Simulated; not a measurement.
# The cost of calculations on NbH4

NbH4 has 5 atoms, and is taken here with a charge of −1 and with spin multiplicity 1. A run at the CCSD(T)/def2-TZVPD level (76 basis functions) took 1.1 s, on 4 threads of an Intel Xeon Platinum 8488C (Sapphire Rapids), building on an earlier run. Every run below took under ten seconds.

Neighbour distances: Nb–H 1.76 Å. Single points, computed with an electronic-structure code. Settings: def2-TZVPD (76 functions); core potential. Hardware for each run: 4 threads of an Intel Xeon Platinum 8488C (Sapphire Rapids).

| Method | Energy (hartree) | Correlation energy (hartree) | HOMO–LUMO gap (eV) | Wall time | Notes |
| --- | --- | --- | --- | --- | --- |
| PBE-D4 | −59.27075 | – | – | 0.40 s | no search from other starts; started from an earlier run |
| r²SCAN-D4 | −59.27812 | – | – | 0.65 s | no search from other starts; started from an earlier run |
| PBE0-D4 | −59.24094 | – | 1.79 | 1.9 s |  |
| CCSD(T) | −59.00238 | −0.43123 | – | 1.1 s | no frozen orbitals; no search from other starts; started from an earlier run |

No ratio to PBE-D4 is drawn for r²SCAN-D4, PBE0-D4 or CCSD(T), because of different settings or a start from an earlier run. The highest filled level lies above zero in at least one run, where the extra charge is then held only by the finite basis.

The CCSD(T) run was launched with `dft run in.yaml --threads 4 --pin off --events-out ev --progress --plain --max-ram 3916MiB`.

Each time is the wall time of a single run on a shared host, where other jobs can slow it. The times of the program are those of a development build of December 2026. Unless noted, its times include a search for a lower state from other starts. The results hold for the settings shown, and need not be converged.
